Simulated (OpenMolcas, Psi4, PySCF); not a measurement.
# SiPH6: N12, CCSD(T) and more

SiPH6 (SMILES [SiH3][PH3+]) has 8 atoms, and is taken here with a charge of +1 and with spin multiplicity 1.

Neighbour distances: Si–P 2.36 Å, P–H 1.38 Å, Si–H 1.46 Å. Single points, computed with OpenMolcas 26.06. Hardware for each run: 1 thread of an Intel Xeon Platinum 8375C (Ice Lake).

| Method | Basis | Energy (hartree) | Correlation energy (hartree) | HOMO–LUMO gap (eV) | Wall time | Notes |
| --- | --- | --- | --- | --- | --- | --- |
| TPSS | 3-21G (38 functions) | −630.90295 | – | 8.27 | 17 s | also forces |
| HF | def2-SVP (66 functions) | −632.70503 | – | 16.52 | 4.8 s | also forces |
| B3LYP | def2-SVP (66 functions) | −634.00634 | – | 9.50 | 23 s | also forces |
| PBE0 | def2-SVP (66 functions) | −633.70196 | – | 9.92 | 23 s | also forces |
| MP2 | def2-SVP (66 functions) | −632.93079 | −0.22575 | – | 4.5 s | 10 frozen orbitals |
| CCSD | def-SVP (66 functions) | −632.97977 | −0.27474 | – | 8.1 s | 10 frozen orbitals |

On like hardware and at like settings, PBE0/def2-SVP took about 4.8 times as long as HF/def2-SVP. No ratio to HF/def2-SVP is drawn for MP2/def2-SVP or CCSD/def-SVP, since the runs differ in settings.

The geometry is the same as above. Single points, computed with Psi4 1.11.

| Method | Basis | Energy (hartree) | Correlation energy (hartree) | HOMO–LUMO gap (eV) | Hardware | Notes |
| --- | --- | --- | --- | --- | --- | --- |
| N12 | jun-cc-pVTZ (170 functions) | −636.27569 | – | 7.53 | 1 thread, Intel Xeon Platinum 8259CL (Cascade Lake) | ZORA; density fitting |
| TPSS | 3-21G (38 functions) | −630.90295 | – | 8.27 | 1 thread, Intel Xeon 6975P-C (Granite Rapids) |  |
| HF | def2-SVP (66 functions) | −632.70503 | – | 16.52 | 1 thread, Intel Xeon 6975P-C (Granite Rapids) | also forces |
| PBE0 | def2-SVP (66 functions) | −633.70197 | – | 9.92 | 1 thread, AMD EPYC 9R45 (Zen 5) | also forces |
| MP2 | def2-SVP (66 functions) | −632.93079 | −0.22575 | – | 1 thread, Intel Xeon 6975P-C (Granite Rapids) | 10 frozen orbitals |

No ratio to N12/jun-cc-pVTZ is drawn for TPSS/3-21G, PBE0/def2-SVP or MP2/def2-SVP, since the runs differ in hardware and settings.

Another geometry was used too. Neighbour distances: Si–P 2.32 Å, P–H 1.41 Å, Si–H 1.48 Å. Single points, computed with PySCF 2.14.0 (with in-house routines). Each run used 1 thread of an Intel Xeon Platinum 8488C (Sapphire Rapids).

| Method | Basis | Energy (hartree) | Correlation energy (hartree) | HOMO–LUMO gap (eV) | Notes |
| --- | --- | --- | --- | --- | --- |
| HF | ma-def2-TZVP (118 functions) | −632.93501 | – | 15.56 | density fitting |
| M06-2X | def2-TZVP (110 functions) | −634.13055 | – | 11.92 | density fitting |
| MP2 | ma-def2-TZVP (118 functions) | −633.19694 | −0.26192 | – | 10 frozen orbitals |
| CCSD(T) | ma-def2-TZVP (118 functions) | −633.25904 | −0.32402 | – | 10 frozen orbitals |

No ratio to HF/ma-def2-TZVP is drawn for M06-2X/def2-TZVP, MP2/ma-def2-TZVP or CCSD(T)/ma-def2-TZVP, since the runs differ in settings. MP2/ma-def2-TZVP gives 81 % of the correlation energy of CCSD(T)/ma-def2-TZVP.

The MP2/def2-SVP (Psi4) run was launched with `psi4 job.in job.out -n 1`.

Times are wall-clock times, each measured once on a host shared with other jobs, which makes it rough. The results hold for the settings shown, and need not be converged.
